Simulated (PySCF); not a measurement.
C5H11NO at 2 levels of theory: results, times and hardware

C5H11NO (SMILES CN1CCCOC1) has 18 atoms, and is taken here as neutral and with spin multiplicity 1. An NMR calculation at the PBE0/pcSseg-1 level (174 basis functions) finished in 19 s in PySCF, on 1 thread of an Intel Xeon Platinum 8488C (Sapphire Rapids). Every run below took under a minute.

Neighbour distances: C–O 1.39 to 1.41 Å, C–N 1.44 to 1.45 Å, C–C 1.53 Å, C–H 1.09 to 1.12 Å. NMR calculation, run with PySCF 2.14.0 (with in-house routines). Settings: pcSseg-1 (174 functions); density fitting. PBE0 took 19 s on 1 thread of an Intel Xeon Platinum 8488C (Sapphire Rapids). Result: mean C shielding 128.6 ppm, mean H shielding 29.03 ppm, HOMO–LUMO gap 7.88 eV.

Neighbour distances: C–O 1.39 to 1.41 Å, C–N 1.44 to 1.45 Å, C–C 1.53 Å, C–H 1.09 to 1.12 Å. NMR calculation, run with PySCF 2.14.0 (with in-house routines). Settings: pcSseg-1 (174 functions); density fitting. BP86 took 24 s on 1 thread of an Intel Xeon 6975P-C (Granite Rapids). Result: mean C shielding 121.4 ppm, mean H shielding 28.91 ppm, HOMO–LUMO gap 5.82 eV.

Times are wall-clock times, each measured once on a host shared with other jobs, which makes it rough. The results hold for the settings shown, and need not be converged.
